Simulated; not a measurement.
Timings for MgSiHO2: HF and r²SCAN

MgSiHO2 (SMILES [O-][SiH]1[O][Mg]1) has 5 atoms, and is taken here with a charge of −1 and with spin multiplicity 1. A run at the r²SCAN-D4/def2-SVPD level (99 basis functions) took 6.3 s, on 1 thread of an AMD EPYC (Zen 3). Every run below took under ten seconds.

Neighbour distances: Mg–Si 2.45 Å, Si–O 1.54 to 1.58 Å, Mg–O 1.97 Å, Si–H 1.52 Å. Single points, computed with an electronic-structure code. Each one ran with 1 thread of an AMD EPYC (Zen 3).

Method     Basis                     Energy (hartree)  Wall time  Notes
r²SCAN-D4  def2-SVPD (99 functions)  −640.34131        6.3 s      no search from other starts
HF         STO-3G (29 functions)     −630.60237        0.52 s

No cost ratio is given, since the runs differ in settings.

The r²SCAN-D4/def2-SVPD run was launched with:
    dft run input.yaml --threads 1 --pin off --max-ram 2610MiB --events-out events.jsonl --progress --plain --runs-dir runs

Each time is the wall time of a single run on a shared host, where other jobs can slow it. The times of the program are those of a development build of December 2026. Unless noted, its times include a search for a lower state from other starts. The results hold for the settings shown, and need not be converged.
